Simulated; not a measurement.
# What PBE and r²SCAN cost for CH5BFNO

CH5BFNO (SMILES BC(N)(O)F) has 10 atoms, and is taken here as neutral and with spin multiplicity 1. A geometry optimisation at the r²SCAN-D4/cc-pVDZ level (95 basis functions) needed 24 s, on 2 threads of an AMD EPYC 9R45 (Zen 5). Every run below took under a minute.

Neighbour distances at the start include: C–F 1.40 Å, C–O 1.48 Å, C–N 1.45 Å, B–C 1.57 Å. Geometry optimisations, run with an electronic-structure code.

| Method | Basis | Energy (hartree) | Dipole (D) | Wall time | Hardware |
| --- | --- | --- | --- | --- | --- |
| BLYP | def2-SVP (95 functions) | −295.46245 | 4.26 | 30 s | 2 threads, AMD EPYC 7R13 (Zen 3) |
| PBE-D4 | def2-SVP (95 functions) | −295.21967 | 4.40 | 19 s | 4 threads, Arm Neoverse V2 |
| r²SCAN-D4 | cc-pVDZ (95 functions) | −295.63623 | 4.26 | 24 s | 2 threads, AMD EPYC 9R45 (Zen 5) |

No ratio to PBE-D4/def2-SVP is drawn for r²SCAN-D4/cc-pVDZ, since the runs differ in hardware and settings.

The r²SCAN-D4/cc-pVDZ run was launched with `dft run input.yaml --threads 2 --pin off --max-ram 3072MiB --backend cpu --events-out ev --progress --plain --runs-dir out`.

Each time is the wall time of a single run on a shared host, where other jobs can slow it. The times of the program are those of a development build of December 2026. Unless noted, its times include a search for a lower state from other starts. The results hold for the settings shown, and need not be converged.
